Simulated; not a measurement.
# How long does r²SCAN take for AgSbTe2?

The system is a crystal of composition AgSbTe2. A relaxation of cell and atoms at the r²SCAN level (4 atoms, 10×10×10 k mesh) finished in 3.5 min, on 1 thread of an Intel Xeon Platinum 8488C (Sapphire Rapids).

Starting cell: 4 atoms, space group R-3m, edges of 7.430 Å, angles of 33.6°, 27.91 Å³ per atom. Relaxations of cell and atoms, computed with an electronic-structure code. Settings: no spin polarisation.

| Method | Basis | k mesh | Relaxed volume (Å³/atom) | Gap (eV) | Wall time | Hardware | Notes |
| --- | --- | --- | --- | --- | --- | --- | --- |
| PBE | PAW, 420 eV | 6×6×6 | 28.73 | none | 44 s | 1 thread, Arm Neoverse V1 |  |
| r²SCAN | PAW, 500 eV | 10×10×10 | 28.36 | none | 3.5 min | 1 thread, Intel Xeon Platinum 8488C (Sapphire Rapids) | also fields on a grid |

No ratio is drawn from the two times, since the runs differ in hardware and settings.

The r²SCAN run was launched with `dft run input.yaml --threads 1 --pin off --max-ram 3072MiB --backend cpu --events-out ev --progress --plain --runs-dir out`.

Times are wall-clock times, each measured once on a host shared with other jobs, which makes it rough. The program was a development build of December 2026, and later builds may differ in speed. Results belong to these settings; their convergence is not shown here.
